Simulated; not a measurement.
# Timings for CBBrZn: PBE0 and CCSD(T)

CBBrZn (SMILES Br[B-]1=[C+][Zn]1) has 4 atoms, and is taken here as neutral and with spin multiplicity 1. A run at the CCSD(T)/def2-TZVP level (158 basis functions) finished in 98 s, on 2 threads of an Arm Neoverse V1.

Neighbour distances: B–Br 1.87 Å, Zn–C 1.86 Å, Zn–B 2.39 Å, B–C 1.41 Å. Single points, computed with an electronic-structure code. Hardware for each run: 2 threads of an Arm Neoverse V1.
- PBE0 (def2-TZVPD, 182 functions; also forces): 7.5 s; energy −4415.78294 hartree, HOMO–LUMO gap 2.47 eV, dipole 4.83 D
- CCSD(T) (def2-TZVP, 158 functions; 16 frozen orbitals): 98 s; energy −4413.82256 hartree, correlation energy −1.16331 hartree

No cost ratio is given, since the runs differ in settings.

The CCSD(T)/def2-TZVP run was launched with `dft run input.yaml --threads 2 --pin off --max-ram 4350MiB --events-out events.jsonl --progress --plain --runs-dir runs`.

Times are wall-clock times, each measured once on a host shared with other jobs, which makes it rough. The times of the program are those of a development build of December 2026. Unless noted, its times include a search for a lower state from other starts. The results hold for the settings shown, and need not be converged.
